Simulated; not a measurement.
# La15Al16O48: results and run times by method

The system is a supercell of composition La15Al16O48 with a charge of −2 per cell. A run at the r²SCAN level (79 atoms, 2×2×2 shifted k mesh) finished in 26 s, on one NVIDIA H100 GPU and 4 threads of an AMD EPYC 7R13 (Zen 3). Every run below took under a minute.

Cell: 79 atoms, edges of 10.789 Å, angles of 60.2°, 11.30 Å³ per atom. Single points with forces, run with an electronic-structure code. Settings: spin-polarised; total moment held. Each one ran with one NVIDIA H100 GPU and 4 threads of an AMD EPYC 7R13 (Zen 3).

| Method | Basis | k mesh | Gap (eV) | Largest force (eV/Å) | Net moment (μB) | Wall time | Notes |
| --- | --- | --- | --- | --- | --- | --- | --- |
| PBE | PAW (an earlier set), 420 eV | 1×1×1 | none | 0.030 | 1.00 | 3.2 s | started from an earlier run |
| r²SCAN | PAW (an earlier set), 500 eV | 2×2×2 shifted | none | 0.245 | 1.00 | 26 s |  |

No ratio is drawn from the two times, since the runs differ in settings.

Each time is the wall time of a single run on a shared host, where other jobs can slow it. Other jobs may have used the GPU too. The times of the program are those of a development build of December 2026. With spin, its times can include a search for a lower state. The 1×1×1 mesh is coarse, and a denser one would cost more. Results belong to these settings; their convergence is not shown here.
